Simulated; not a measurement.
# CH7GeSi at 2 levels of theory: results, times and hardware

CH7GeSi (SMILES [SiH2][CH2][GeH3]) has 10 atoms, and is taken here as neutral and with spin multiplicity 4, which need not be its ground state. A run at the B97M-V/def2-TZVPP level (219 basis functions) needed 58 s, on 2 threads of an AMD EPYC 7R13 (Zen 3). Every run below took under a minute.

Neighbour distances include: Ge–C 1.97 Å, Si–C 1.87 Å, Ge–H 1.54 Å, Si–H 1.49 Å. Single points, run with an electronic-structure code. Settings: unrestricted. Hardware for each run: 2 threads of an AMD EPYC 7R13 (Zen 3).
- B97M-V (def2-TZVPP, 219 functions; also forces): 58 s; energy −2408.04079 hartree, dipole 1.55 D
- B97 (6-31G, 63 functions): 37 s; energy −2407.89289 hartree

No cost ratio is given, since the runs differ in settings.

The B97M-V/def2-TZVPP run was launched with `dft run in.yaml --threads 2 --pin off --events-out ev --progress --plain --max-ram 22528MiB --backend cpu`.

Each time is the wall time of a single run on a host shared with other jobs, which makes it rough. The times of the program are those of a development build of December 2026. Unless noted, its times include a search for a lower state from other starts. The results hold for the settings shown, and need not be converged.
